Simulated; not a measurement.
# Si48CHO95 at 3 levels of theory: results, times and hardware

The system is a supercell of composition Si48CHO95 with a charge of +1 per cell. A run at the HSE06 level (145 atoms, 1×1×1 k mesh) finished in 8.8 min, on 8 threads of an Arm Neoverse V1, building on an earlier run. Every run below took under ten minutes.

Cell: 145 atoms, edges of 11.362, 14.372 and 14.189 Å, angles of 90°, 90° and 108.4°, 15.16 Å³ per atom. Single points with forces, computed with an electronic-structure code. Settings: a 1×1×1 k mesh; no spin polarisation. Each run used 8 threads of an Arm Neoverse V1.
- PBE (plane waves to 420 eV with PAW (an earlier set); started from an earlier run): 16 s; gap 0.41 eV, largest force 0.034 eV/Å
- r²SCAN (plane waves to 500 eV with PAW (an earlier set)): 53 s; gap 0.68 eV, largest force 0.607 eV/Å
- HSE06 (plane waves to 420 eV with PAW (an earlier set); started from an earlier run; also populations and analysis of states): 8.8 min; gap 1.69 eV, largest force 1.241 eV/Å

No ratio to PBE is drawn for r²SCAN or HSE06, since the runs differ in settings. The gap is 1.28 eV wider with HSE06 than with PBE.

The HSE06 run was launched with `dft run input.yaml --threads 8 --pin off --max-ram 19783MiB --backend cpu --events-out ev --progress --plain --runs-dir out`.

Each time is the wall time of a single run on a host shared with other jobs, which makes it rough. The program was a development build of December 2026, and later builds may differ in speed. Gaps lie between the cell's highest filled and lowest empty level on the k mesh. The results hold for the settings shown, and need not be converged.
